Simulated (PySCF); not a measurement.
# C18H35N2: results and run times by method

C18H35N2 (SMILES CCCCCCCCCCCCCC[n+]1ccn(C)c1) has 55 atoms, and is taken here with a charge of +1 and with spin multiplicity 1. An NMR calculation at the mPW1PW91/pcSseg-1 level (515 basis functions) needed 2.5 min in PySCF, on 2 threads of an Intel Xeon at 2.5 GHz.

Neighbour distances: C–N 1.33 to 1.45 Å, C–C 1.36 to 1.53 Å, C–H 1.07 to 1.09 Å. NMR calculations, run with PySCF 2.14.0 (with in-house routines). Settings: pcSseg-1 (515 functions); density fitting.
- KT3: 31 s on 2 threads of an Arm Neoverse V1; mean C shielding 135.5 ppm, mean H shielding 29.42 ppm, HOMO–LUMO gap 2.87 eV
- mPW1PW91: 2.5 min on 2 threads of an Intel Xeon at 2.5 GHz; mean C shielding 136.1 ppm, mean H shielding 29.47 ppm, HOMO–LUMO gap 5.07 eV

No cost ratio is given, since the runs differ in hardware.

Each time is the wall time of a single run on a host shared with other jobs, which makes it rough. Results belong to these settings; their convergence is not shown here.
